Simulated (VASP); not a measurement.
# Mg2As: results and run times by method

The system is a crystal of composition Mg2As. A relaxation of cell and atoms at the r²SCAN level (3 atoms, 6×6×4 k mesh) took 9.8 min in VASP, with 1 MPI rank on an Intel Xeon. Every run below took under ten minutes.

Starting cell: 3 atoms, space group P6/mmm, edges of 4.049, 4.049 and 4.372 Å, angles of 90°, 90° and 120°, 20.69 Å³ per atom. Relaxations of cell and atoms, run with VASP 6.6.1. Settings: a 6×6×4 k mesh; no spin polarisation.

| Method | Basis | Relaxed volume (Å³/atom) | Gap (eV) | Wall time | Hardware |
| --- | --- | --- | --- | --- | --- |
| PBE | PAW (As, Mg), 600 eV | 20.95 | none | 46 s | 1 MPI rank, Intel Xeon 6975P-C (Granite Rapids) |
| r²SCAN | PAW (As, Mg), 660 eV | 20.37 | none | 9.8 min | 1 MPI rank, Intel Xeon |

No ratio is drawn from the two times, since the runs differ in hardware and settings. The time of r²SCAN includes a first relaxation with PBE, which took 85 s.

Each step of the r²SCAN run was launched with `mpirun -np 1 vasp_std > vasp.out`.

Times are wall-clock times, each measured once on a host shared with other jobs, which makes it rough. Results belong to these settings; their convergence is not shown here.
